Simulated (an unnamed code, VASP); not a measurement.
C6H12O12 at 2 levels of theory: results, times and hardware

The system is a disordered cell of composition C6H12O12. A relaxation of the atoms at the r²SCAN level (30 atoms, 1×1×1 k mesh) needed 4.2 min in the unnamed code, on 1 thread of an Intel Xeon Platinum 8488C (Sapphire Rapids).

Starting cell: 30 atoms, edges of 7.230 Å, angles of 90°, 12.60 Å³ per atom. Relaxation of the atoms, run with the unnamed code. Settings: plane waves to 500 eV with PAW; a 1×1×1 k mesh; no spin polarisation. r²SCAN took 4.2 min on 1 thread of an Intel Xeon Platinum 8488C (Sapphire Rapids). Result: gap 5.11 eV.

Another structure of this composition: 30 atoms, edges of 7.464 Å, angles of 90°, 13.86 Å³ per atom. Single point with forces and stress, run with VASP 6.6.1. Settings: plane waves to 520 eV with PAW (C, H, O); a 1×1×1 k mesh; no spin polarisation; PBE-D3(BJ) with 1 MPI rank on an Intel Xeon. Result: pressure 0.0 GPa, largest force 2.863 eV/Å.

The forces show that the atoms are well away from equilibrium.

The r²SCAN run was launched with:
    dft run input.yaml --threads 1 --pin off --max-ram 3072MiB --backend cpu --events-out ev --progress --plain --runs-dir out

Each time is the wall time of a single run on a shared host, where other jobs can slow it. The times of the unnamed code are those of a development build of December 2026. Gaps lie between the cell's highest filled and lowest empty level on the k mesh. The 1×1×1 mesh is coarse, and a denser one would cost more. Results belong to these settings; their convergence is not shown here.
